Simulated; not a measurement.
# What r²SCAN and PBE0 cost for GaSiH5O3

GaSiH5O3 has 10 atoms, and is taken here as neutral and with spin multiplicity 3, which need not be its ground state. A run at the PBE0/def2-SVPD level (171 basis functions) needed 8.7 s, on 2 threads of an Intel Xeon 6975P-C (Granite Rapids). Every run below took under ten seconds.

Neighbour distances include: Ga–Si 2.74 Å, Ga–O 1.88 to 2.17 Å, Si–O 1.62 to 1.73 Å, Ga–H 1.56 to 1.57 Å. Single point, run with an electronic-structure code. Settings: def2-SVPD (171 functions); unrestricted. PBE0 took 8.7 s on 2 threads of an Intel Xeon 6975P-C (Granite Rapids). Result: energy −2441.86449 hartree.

Another geometry was used too. Neighbour distances include: Ga–Si 2.68 Å, Ga–O 1.88 to 2.14 Å, Si–O 1.59 to 1.72 Å, Ga–H 1.54 Å. Single point, computed with an electronic-structure code. Settings: def2-SVP (117 functions); unrestricted; no search from other starts. r²SCAN-D4 took 2.3 s on 2 threads of an Intel Xeon 6975P-C (Granite Rapids). Result: energy −2442.31033 hartree.

The PBE0/def2-SVPD run was launched with `dft run input.yaml --threads 2 --pin off --max-ram 5220MiB --events-out events.jsonl --progress --plain --runs-dir runs`.

Each time is the wall time of a single run on a host shared with other jobs, which makes it rough. The times of the program are those of a development build of December 2026. Unless noted, its times include a search for a lower state from other starts. The results hold for the settings shown, and need not be converged.
